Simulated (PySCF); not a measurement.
# How long does B3LYP take for CH10B2NP?

CH10B2NP (SMILES C[BH-]1[NH2+][BH2-][PH2+]1) has 15 atoms, and is taken here as neutral and with spin multiplicity 1. An NMR calculation at the B3LYP/pcSseg-1 level (142 basis functions) needed 13 s in PySCF, on 1 thread of an Arm Neoverse V1. Every run below took under a minute.

Neighbour distances include: B–P 1.98 to 2.01 Å, B–N 1.60 to 1.61 Å, B–C 1.60 Å, P–H 1.41 to 1.42 Å. NMR calculations, run with PySCF 2.14.0 (with in-house routines). Settings: pcSseg-1 (142 functions); density fitting. Each run used 1 thread of an Arm Neoverse V1.

| Method | Mean C shielding (ppm) | Mean H shielding (ppm) | HOMO–LUMO gap (eV) | Wall time |
| --- | --- | --- | --- | --- |
| KT3 | 174.2 | 29.22 | 5.57 | 20 s |
| PBE | 172.8 | 29.07 | 5.58 | 22 s |
| B3LYP | 172.0 | 29.35 | 7.13 | 13 s |
| B97-2 | 176.7 | 29.33 | 7.35 | 12 s |
| PBE0 | 177.7 | 29.20 | 7.59 | 13 s |

On like hardware and at like settings, PBE0 took about 0.59 times as long as PBE. A ratio under one can come from fewer iterations or a quieter host. No ratio to PBE is drawn for B3LYP, because of possibly different loads on the hosts.

Each time is the wall time of a single run on a shared host, where other jobs can slow it. The results hold for the settings shown, and need not be converged.
